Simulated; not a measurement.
# How long does r²SCAN take for VH?

The system is a crystal of composition VH. A relaxation of cell and atoms at the r²SCAN level (4 atoms, 6×6×6 k mesh) took 26 s, on 1 thread of a virtual AMD Turin (Zen 5). Every run below took under a minute.

Starting cell: 4 atoms, space group P4/nmm, edges of 2.904, 2.904 and 3.670 Å, angles of 90°, 7.74 Å³ per atom. Relaxations of cell and atoms, computed with an electronic-structure code. Settings: a 6×6×6 k mesh; no spin polarisation.

| Method | Basis | Relaxed volume (Å³/atom) | Gap (eV) | Wall time | Hardware |
| --- | --- | --- | --- | --- | --- |
| PBE | PAW, 420 eV | 7.88 | none | 12 s | 1 thread, Arm Neoverse V2 |
| r²SCAN | PAW, 500 eV | 7.78 | none | 26 s | 1 thread, virtual AMD Turin (Zen 5) |

No cost ratio is given, since the runs differ in hardware and settings.

The r²SCAN run was launched with `dft run input.yaml --threads 1 --pin off --max-ram 3072MiB --backend cpu --events-out ev --progress --plain --runs-dir out`.

Times are wall-clock times, each measured once on a shared host, where other jobs can slow it. The times of the program are those of a development build of December 2026. Results belong to these settings; their convergence is not shown here.
